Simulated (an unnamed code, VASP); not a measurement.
# CuSbS3: results and run times by method

The system is a crystal of composition CuSbS3. A relaxation of cell and atoms at the r²SCAN+rVV10 level (10 atoms, 8×8×4 k mesh) needed 5.5 min in the unnamed code, on 4 threads of an Arm Neoverse V1.

Starting cell: 10 atoms, space group Cmcm, edges of 5.873, 5.873 and 9.576 Å, angles of 90°, 90° and 145.6°, 18.64 Å³ per atom. Relaxation of cell and atoms, computed with the unnamed code. Settings: plane waves to 500 eV with PAW; an 8×8×4 k mesh; no spin polarisation. r²SCAN+rVV10 took 5.5 min on 4 threads of an Arm Neoverse V1. Result: relaxed volume 19.07 Å³/atom, no gap.

The cell is the same as at the start above. Single point with forces, stress and fields on a grid, computed with VASP 6.6.1. Settings: plane waves to 520 eV with PAW (Cu, S, Sb); a 6×6×2 k mesh; no spin polarisation; PBEsol. Result: no gap, pressure 0.0 GPa, largest force 0.035 eV/Å.

A busy host probably lengthened the run of PBEsol.

The r²SCAN+rVV10 run was launched with `dft run input.yaml --threads 4 --pin off --max-ram 4608MiB --backend cpu --events-out ev --progress --plain --runs-dir out`.

Times are wall-clock times, each measured once on a shared host, where other jobs can slow it. The unnamed code was a development build of December 2026, and later builds may differ in speed. Results belong to these settings; their convergence is not shown here.
